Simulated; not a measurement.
# How long does CCSD(T) take for C2H4Al?

C2H4Al has 7 atoms, and is taken here as neutral and with spin multiplicity 2. A run at the CCSD(T)/def2-TZVPP level (160 basis functions) took 15 s, on 2 threads of an AMD EPYC 9R45 (Zen 5).

Neighbour distances: Al–C 1.89 Å, C–C 1.30 Å, Al–H 1.58 Å, C–H 1.09 Å. Single points, computed with an electronic-structure code. Settings: def2-TZVPP (160 functions); unrestricted. Each run used 2 threads of an AMD EPYC 9R45 (Zen 5).

| Method | Energy (hartree) | Correlation energy (hartree) | Wall time | Notes |
| --- | --- | --- | --- | --- |
| PBE-D4 | −320.73365 | – | 0.85 s |  |
| r²SCAN-D4 | −320.90559 | – | 1.6 s |  |
| B3LYP-D4 | −321.01933 | – | 1.1 s |  |
| PBE0-D4 | −320.76631 | – | 1.1 s |  |
| ωB97M-V | −320.91869 | – | 2.8 s |  |
| CCSD(T) | −320.36397 | −0.42177 | 15 s | 7 frozen orbitals |

No ratio to PBE-D4 is drawn for the higher levels, because of different settings or searches for a lower state. ⟨S²⟩ of the unrestricted determinant reaches 0.90, against 0.75 for a pure spin state.

The CCSD(T) run was launched with `dft run in.yaml --threads 2 --pin off --events-out ev --progress --plain --max-ram 4352MiB`.

Times are wall-clock times, each measured once on a shared host, where other jobs can slow it. The program was a development build of December 2026, and later builds may differ in speed. Unless noted, its times include a search for a lower state from other starts. The results hold for the settings shown, and need not be converged.
